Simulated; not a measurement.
# The cost of calculations on CH3F2NZn

CH3F2NZn (SMILES N[CH](F)[Zn][F]) has 8 atoms, and is taken here as neutral and with spin multiplicity 1. A run at the r²SCAN-D4/def2-SVP level (102 basis functions) finished in 1.7 s, on 2 threads of an Intel Xeon at 2.7 GHz. Every run below took under ten seconds.

Neighbour distances include: Zn–F 1.80 Å, Zn–C 2.11 Å, C–F 1.37 Å, C–N 1.39 Å. Single points, computed with an electronic-structure code. Each one ran with 2 threads of an Intel Xeon at 2.7 GHz.

| Method | Basis | Energy (hartree) | Wall time | Notes |
| --- | --- | --- | --- | --- |
| r²SCAN-D4 | def2-SVP (102 functions) | −2073.07942 | 1.7 s | no search from other starts |
| HF | STO-3G (41 functions) | −2046.21826 | 2.2 s |  |

No cost ratio is given, since the runs differ in settings.

The r²SCAN-D4/def2-SVP run was launched with `dft run input.yaml --threads 2 --pin off --max-ram 4350MiB --events-out events.jsonl --progress --plain --runs-dir runs`.

Times are wall-clock times, each measured once on a host shared with other jobs, which makes it rough. The program was a development build of December 2026, and later builds may differ in speed. Unless noted, its times include a search for a lower state from other starts. Results belong to these settings; their convergence is not shown here.
